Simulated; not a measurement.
C2H3AlSn at 2 levels of theory: results, times and hardware

C2H3AlSn (SMILES [AlH2][C]1=[Sn]=[CH]1) has 7 atoms, and is taken here as neutral and with spin multiplicity 1. A run at the r²SCAN-D4/def2-SVP level (87 basis functions) took 2.2 s, on 1 thread of an Intel Xeon Platinum 8259CL (Cascade Lake).

Neighbour distances include: Sn–C 2.14 to 2.24 Å, Al–C 1.96 Å, C–C 1.34 Å, Al–H 1.55 to 1.56 Å. Single points, computed with an electronic-structure code. Hardware for each run: 1 thread of an Intel Xeon Platinum 8259CL (Cascade Lake).

Method     Basis                    Energy (hartree)  Wall time  Notes
r²SCAN-D4  def2-SVP (87 functions)  −534.52723        2.2 s      no search from other starts; core potential
HF         STO-3G (49 functions)    −6278.74305       1.0 s

No ratio is drawn from the two times, since the runs differ in settings.

The r²SCAN-D4/def2-SVP run was launched with:
    dft run input.yaml --threads 1 --pin off --max-ram 2610MiB --events-out events.jsonl --progress --plain --runs-dir runs

Times are wall-clock times, each measured once on a host shared with other jobs, which makes it rough. The program was a development build of December 2026, and later builds may differ in speed. Unless noted, its times include a search for a lower state from other starts. The results hold for the settings shown, and need not be converged.
